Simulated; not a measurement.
# Mo17CuHS36 at 4 levels of theory: results, times and hardware

The system is a supercell of composition Mo17CuHS36 with a charge of −2 per cell. A run at the HSE06 level (55 atoms, 1×1×1 shifted k mesh) needed 33 s, on one NVIDIA H100 GPU and 2 threads of an AMD EPYC 7R13 (Zen 3), building on an earlier run. Every run below took under a minute.

Cell: 55 atoms, edges of 9.367, 9.367 and 12.083 Å, angles of 90°, 90° and 120°, 16.69 Å³ per atom. Single points with forces, run with an electronic-structure code. Settings: a 1×1×1 shifted k mesh; no spin polarisation. Hardware for each run: one NVIDIA H100 GPU and 2 threads of an AMD EPYC 7R13 (Zen 3).
- LDA (plane waves to 420 eV with PAW (an earlier set)): 4.2 s; gap 0.19 eV, largest force 0.452 eV/Å
- PBE (plane waves to 550 eV with PAW (an earlier set)): 9.7 s; gap 0.20 eV, largest force 0.026 eV/Å
- r²SCAN (plane waves to 500 eV with PAW (an earlier set)): 9.6 s; gap 0.24 eV, largest force 0.377 eV/Å
- HSE06 (plane waves to 420 eV with PAW (an earlier set); started from an earlier run; also populations and analysis of states): 33 s; largest force 0.629 eV/Å

No ratio to PBE is drawn for r²SCAN or HSE06, since the runs differ in settings. At one k point in this cell, the results of HSE06 may be off.

Each time is the wall time of a single run on a shared host, where other jobs can slow it. Other jobs may have used the GPU too. The program was a development build of December 2026, and later builds may differ in speed. Gaps lie between the cell's highest filled and lowest empty level on the k mesh. The 1×1×1 mesh is coarse, and a denser one would cost more. Results belong to these settings; their convergence is not shown here.
